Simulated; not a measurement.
# CH3BFSn: results and run times by method

CH3BFSn (SMILES F[B]1[CH2][SnH]1) has 7 atoms, and is taken here as neutral and with spin multiplicity 2. A run at the CCSD(T)/def2-SVP level (83 basis functions) finished in 22 s, on 2 threads of an Arm Neoverse V2. Every run below took under a minute.

Neighbour distances include: Sn–C 2.55 Å, B–Sn 2.35 Å, B–F 1.31 Å, B–C 1.45 Å. Single points, computed with an electronic-structure code. Settings: unrestricted; core potential. Each one ran with 2 threads of an Arm Neoverse V2.
- MP2 (def2-TZVPP, 185 functions; 7 frozen orbitals): 9.6 s; energy −377.94837 hartree, correlation energy −0.81527 hartree
- CCSD(T) (def2-SVP, 83 functions; 7 frozen orbitals): 22 s; energy −377.47265 hartree, correlation energy −0.54676 hartree

No cost ratio is given, since the runs differ in settings.

Another geometry was used too. Neighbour distances include: Sn–C 2.61 Å, B–Sn 2.48 Å, B–F 1.31 Å, B–C 1.45 Å. Single point, computed with an electronic-structure code. Settings: def2-SVP (83 functions); unrestricted; no search from other starts; core potential. r²SCAN-D4 took 3.6 s on 2 threads of an Arm Neoverse V2. Result: energy −378.74661 hartree.

The CCSD(T)/def2-SVP run was launched with `dft run input.yaml --threads 2 --pin off --max-ram 4350MiB --events-out events.jsonl --progress --plain --runs-dir runs`.

Each time is the wall time of a single run on a shared host, where other jobs can slow it. The program was a development build of December 2026, and later builds may differ in speed. Unless noted, its times include a search for a lower state from other starts. Results belong to these settings; their convergence is not shown here.
